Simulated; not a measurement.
# CrN4H12F2 at 8 levels of theory: results, times and hardware

CrN4H12F2 has 19 atoms, and is taken here as neutral and with spin multiplicity 3, which need not be its ground state. A run at the RPA@PBE/def2-TZVP level (303 basis functions) finished in 7.0 s, on one NVIDIA H100 GPU and 2 threads of an AMD EPYC 7R13 (Zen 3), building on an earlier run.

Neighbour distances: Cr–F 1.85 Å, Cr–N 2.10 Å, N–H 1.03 to 1.06 Å. No bond of normal length joins CrN2H6F2, NH3 and NH3, which come within 1.80 Å. Single points, computed with an electronic-structure code. Settings: def2-TZVP (303 functions); unrestricted; no search from other starts; started from an earlier run. Each run used one NVIDIA H100 GPU and 2 threads of an AMD EPYC 7R13 (Zen 3).

| Method | Energy (hartree) | Correlation energy (hartree) | Wall time | Notes |
| --- | --- | --- | --- | --- |
| PBE-D4 | −1470.05485 | – | 3.9 s |  |
| r²SCAN-D4 | −1470.51550 | – | 6.5 s |  |
| HF | −1467.29947 | – | 4.1 s |  |
| B3LYP-D4 | −1470.79855 | – | 6.5 s |  |
| PBE0-D4 | −1470.07757 | – | 4.8 s |  |
| ωB97X-V | −1470.45012 | – | 11 s |  |
| MP2 | −1469.08848 | −1.78901 | 5.5 s | 11 frozen orbitals |
| RPA@PBE | −1469.99469 | −2.86296 | 7.0 s | 11 frozen orbitals |

No ratio to PBE-D4 is drawn for the higher levels, because of a start from an earlier run. ⟨S²⟩ of the unrestricted determinant reaches 3.01, against 2.00 for a pure spin state.

The RPA@PBE run was launched with `dft run in.yaml --threads 2 --pin off --events-out ev --progress --plain --max-ram 32768MiB --backend cuda --devices 0, --max-vram 18GiB`.

Each time is the wall time of a single run on a shared host, where other jobs can slow it. Other jobs may have used the GPU too. The program was a development build of December 2026, and later builds may differ in speed. The results hold for the settings shown, and need not be converged.
